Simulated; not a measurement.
How long does CCSD(T) take for C2H4NOSi?

C2H4NOSi (SMILES CO[SiH]C#N) has 9 atoms, and is taken here as neutral and with spin multiplicity 2. A run at the CCSD(T)/cc-pV(T+d)Z level (215 basis functions) needed 4.7 s, on one NVIDIA H100 GPU and 2 threads of an AMD EPYC 7R13 (Zen 3). Every run below took under a minute.

Neighbour distances include: Si–O 1.63 Å, Si–C 1.85 Å, C–O 1.42 Å, C–N 1.15 Å. Single points, run with an electronic-structure code. Settings: unrestricted.

Method        Basis                        Energy (hartree)  Correlation energy (hartree)  Dipole (D)  Wall time  Hardware                                            Notes
LDA           def2-TZVPP (222 functions)   −495.27747        –                             –           2.8 s      2 threads, AMD EPYC 7R13 (Zen 3)
revPBE-D4     def2-TZVPP (222 functions)   −498.05151        –                             –           5.5 s      2 threads, AMD EPYC 7R13 (Zen 3)
B97M-V        def2-TZVPP (222 functions)   −498.04542        –                             –           15 s       2 threads, AMD EPYC 7R13 (Zen 3)
r²SCAN-D4     def2-TZVPP (222 functions)   −498.01456        –                             3.15        10 s       2 threads, AMD EPYC 7R13 (Zen 3)                    also forces
CAM-B3LYP-D4  def2-TZVPP (222 functions)   −498.07494        –                             –           6.5 s      2 threads, AMD EPYC 7R13 (Zen 3)
HSE06-D4      def2-TZVPP (222 functions)   −497.77554        –                             –           7.0 s      2 threads, AMD EPYC 7R13 (Zen 3)
PBE0-D4       def2-TZVPP (222 functions)   −497.79287        –                             –           6.5 s      2 threads, AMD EPYC 7R13 (Zen 3)
PBE-QIDH      def2-TZVPP (222 functions)   −497.67045        –                             –           9.5 s      2 threads, AMD EPYC 7R13 (Zen 3)                    9 frozen orbitals
MP2           cc-pV(Q+d)Z (404 functions)  −497.31355        −0.89573                      –           7.0 s      1 × NVIDIA H100 + 2 threads, AMD EPYC 7R13 (Zen 3)  9 frozen orbitals
RPA@PBE       def2-TZVPP (222 functions)   −497.69604        −1.35648                      –           9.5 s      2 threads, AMD EPYC 7R13 (Zen 3)                    9 frozen orbitals
CCSD(T)       cc-pV(D+d)Z (99 functions)   −497.05556        −0.73742                      –           20 s       2 threads, AMD EPYC 7R13 (Zen 3)                    9 frozen orbitals
CCSD(T)       cc-pV(T+d)Z (215 functions)  −497.30247        −0.90359                      –           4.7 s      1 × NVIDIA H100 + 2 threads, AMD EPYC 7R13 (Zen 3)  9 frozen orbitals

No ratio to LDA/def2-TZVPP is drawn for the higher levels, because of different hardware or settings or searches for a lower state.

The CCSD(T)/cc-pV(T+d)Z run was launched with:
    dft run in.yaml --threads 2 --pin off --events-out ev --progress --plain --max-ram 20480MiB --backend cuda --devices 0, --max-vram 18GiB

Times are wall-clock times, each measured once on a host shared with other jobs, which makes it rough. Other jobs may have used the GPU too. The times of the program are those of a development build of December 2026. Unless noted, its times include a search for a lower state from other starts. The results hold for the settings shown, and need not be converged.
